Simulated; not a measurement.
# CH2BBrZn at 2 levels of theory: results, times and hardware

CH2BBrZn (SMILES B=[CH][Zn][Br]) has 6 atoms, and is taken here as neutral and with spin multiplicity 1. A run at the r²SCAN-D4/def2-SVP level (101 basis functions) finished in 1.7 s, on 1 thread of an Intel Xeon 6975P-C (Granite Rapids). Every run below took under ten seconds.

Neighbour distances include: Zn–Br 2.29 Å, Zn–C 1.97 Å, B–C 1.37 Å, C–H 1.07 Å. Single points, computed with an electronic-structure code. Each run used 1 thread of an Intel Xeon 6975P-C (Granite Rapids).

| Method | Basis | Energy (hartree) | Wall time | Notes |
| --- | --- | --- | --- | --- |
| r²SCAN-D4 | def2-SVP (101 functions) | −4417.02993 | 1.7 s | no search from other starts |
| HF | STO-3G (48 functions) | −4364.80683 | 1.4 s |  |

No ratio is drawn from the two times, since the runs differ in settings.

The r²SCAN-D4/def2-SVP run was launched with `dft run input.yaml --threads 1 --pin off --max-ram 2610MiB --events-out events.jsonl --progress --plain --runs-dir runs`.

Each time is the wall time of a single run on a host shared with other jobs, which makes it rough. The program was a development build of December 2026, and later builds may differ in speed. Unless noted, its times include a search for a lower state from other starts. The results hold for the settings shown, and need not be converged.
